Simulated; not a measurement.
# How long does HSE06 take for HgIBr?

The system is a crystal of composition HgIBr. A run at the HSE06 level (6 atoms, 4×4×2 k mesh) took 3.0 min, on 4 threads of an Arm Neoverse V2.

Cell: 6 atoms, space group Cmc2_1, edges of 4.260, 4.260 and 13.077 Å, angles of 90°, 90° and 115.4°, 35.73 Å³ per atom. Single points with forces and stress, computed with an electronic-structure code. Settings: no spin polarisation.

| Method | Basis | k mesh | Gap (eV) | Pressure (GPa) | Largest force (eV/Å) | Wall time | Hardware | Notes |
| --- | --- | --- | --- | --- | --- | --- | --- | --- |
| PBE | PAW, 420 eV | 4×4×2 | 1.99 | 1.9 | 0.160 | 7.4 s | 4 threads, Intel Xeon at 2.5 GHz (Skylake/Cascade Lake) |  |
| r²SCAN | PAW, 500 eV | 6×6×2 | 2.39 | 0.8 | 0.014 | 18 s | 4 threads, Arm Neoverse V2 | also bands on a path |
| HSE06 | PAW, 420 eV | 4×4×2 | 2.97 | 1.0 | 0.143 | 3.0 min | 4 threads, Arm Neoverse V2 | also bands on a path |
| PBE0 | PAW, 420 eV | 4×4×2 | 3.66 | 0.9 | 0.150 | 3.1 min | 4 threads, Arm Neoverse V2 | also bands on a path |

No ratio to PBE is drawn for r²SCAN, HSE06 or PBE0, since the runs differ in hardware and settings. From PBE to HSE06 the gap goes from 1.99 to 2.97 eV.

Starting cell: 6 atoms, space group Cmc2_1, edges of 4.363, 4.363 and 13.226 Å, angles of 90°, 90° and 109.5°, 39.55 Å³ per atom. Relaxations of cell and atoms, computed with an electronic-structure code. Settings: no spin polarisation. Hardware for each run: 1 thread of an Arm Neoverse V1.

| Method | Basis | k mesh | Relaxed volume (Å³/atom) | Gap (eV) | Wall time |
| --- | --- | --- | --- | --- | --- |
| PBE | PAW, 420 eV | 8×8×2 | 45.07 | 2.43 | 6.1 min |
| r²SCAN | PAW, 500 eV | 6×6×2 | 39.35 | 2.65 | 9.0 min |

No ratio is drawn from the two times, since the runs differ in settings.

The HSE06 run was launched with `dft run input.yaml --threads 4 --pin off --max-ram 5529MiB --backend cpu --events-out ev --progress --plain --runs-dir out`.

Times are wall-clock times, each measured once on a host shared with other jobs, which makes it rough. The program was a development build of December 2026, and later builds may differ in speed. Gaps are read on the k mesh, which can miss the band edges. Results belong to these settings; their convergence is not shown here.
